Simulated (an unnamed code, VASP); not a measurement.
# The cost of calculations on Si15C16H

The system is a supercell of composition Si15C16H with a charge of −1 per cell. A run at the HSE06 level (32 atoms, 1×1×1 shifted k mesh) took 9.3 min in VASP, with 1 MPI rank on an Intel Xeon.

Cell: 32 atoms, edges of 6.188, 6.188 and 10.129 Å, angles of 90°, 90° and 120°, 10.50 Å³ per atom. Single points with forces, stress and populations, computed with VASP 6.6.1. Settings: a 1×1×1 shifted k mesh; spin-polarised; symmetry off; total moment held.

| Method | Basis | Largest force (eV/Å) | Net moment (μB) | Wall time | Hardware | Notes |
| --- | --- | --- | --- | --- | --- | --- |
| PBE | PAW (C, H, Si), 520 eV | 0.026 | 2.00 | 2.3 min | 1 MPI rank, AMD EPYC (Zen 5) |  |
| r²SCAN | PAW (C, H, Si), 580 eV | 0.192 | 2.00 | 7.2 min | 1 MPI rank, AMD EPYC (Zen 5) | also fields on a grid |
| HSE06 | PAW (C, H, Si), 520 eV | 0.207 | 2.00 | 9.3 min | 1 MPI rank, Intel Xeon | PRECFOCK = Fast; also field gradients |

No ratio to PBE is drawn for r²SCAN or HSE06, since the runs differ in hardware or settings. The times of r²SCAN and HSE06 include a first step with PBE, which took 2.2 min and 1.7 min.

The cell is the same as above. Single points with forces, run with the unnamed code. Settings: a 1×1×1 shifted k mesh; spin-polarised; total moment held. Hardware for each run: one NVIDIA H100 GPU and 2 threads of an AMD EPYC 7R13 (Zen 3).

| Method | Basis | Gap (eV) | Largest force (eV/Å) | Net moment (μB) |
| --- | --- | --- | --- | --- |
| LDA | PAW (an earlier set), 420 eV | 0.06 | 0.425 | 2.00 |
| r²SCAN | PAW (an earlier set), 500 eV | 0.91 | 0.180 | 2.00 |

Each step of the HSE06 run was launched with `mpirun -np 1 vasp_std > vasp.out`.

Each time is the wall time of a single run on a shared host, where other jobs can slow it. The unnamed code was a development build of December 2026. Gaps lie between the cell's highest filled and lowest empty level on the k mesh. The 1×1×1 mesh is coarse, and a denser one would cost more. The results hold for the settings shown, and need not be converged.
